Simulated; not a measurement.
# What r²SCAN and CCSD(T) cost for C4H5FSSi

C4H5FSSi (SMILES FC1=C[SiH](S)C=C1) has 12 atoms, and is taken here as neutral and with spin multiplicity 1. A run at the CCSD(T)/def2-SVP level (131 basis functions) took 11 s, on 2 threads of an Intel Xeon 6975P-C (Granite Rapids). Every run below took under a minute.

Neighbour distances include: Si–S 2.16 Å, Si–C 1.87 to 1.89 Å, C–F 1.34 Å, C–C 1.36 to 1.49 Å. Single points, computed with an electronic-structure code. Hardware for each run: 2 threads of an Intel Xeon 6975P-C (Granite Rapids).
- MP2 (def2-TZVPP, 309 functions; 15 frozen orbitals): 11 s; energy −941.56798 hartree, correlation energy −1.16250 hartree
- CCSD(T) (def2-SVP, 131 functions; 15 frozen orbitals): 11 s; energy −940.87820 hartree, correlation energy −1.01190 hartree

No ratio is drawn from the two times, since the runs differ in settings.

Another geometry was used too. Neighbour distances include: Si–S 2.15 Å, Si–C 1.88 to 1.89 Å, C–F 1.35 Å, C–C 1.33 to 1.46 Å. Single point, run with an electronic-structure code. Settings: def2-SVP (131 functions); no search from other starts. r²SCAN-D4 took 1.6 s on 2 threads of an Intel Xeon 6975P-C (Granite Rapids). Result: energy −942.36336 hartree, HOMO–LUMO gap 3.32 eV.

The CCSD(T)/def2-SVP run was launched with `dft run input.yaml --threads 2 --pin off --max-ram 5220MiB --events-out events.jsonl --progress --plain --runs-dir runs`.

Each time is the wall time of a single run on a host shared with other jobs, which makes it rough. The times of the program are those of a development build of December 2026. Unless noted, its times include a search for a lower state from other starts. Results belong to these settings; their convergence is not shown here.
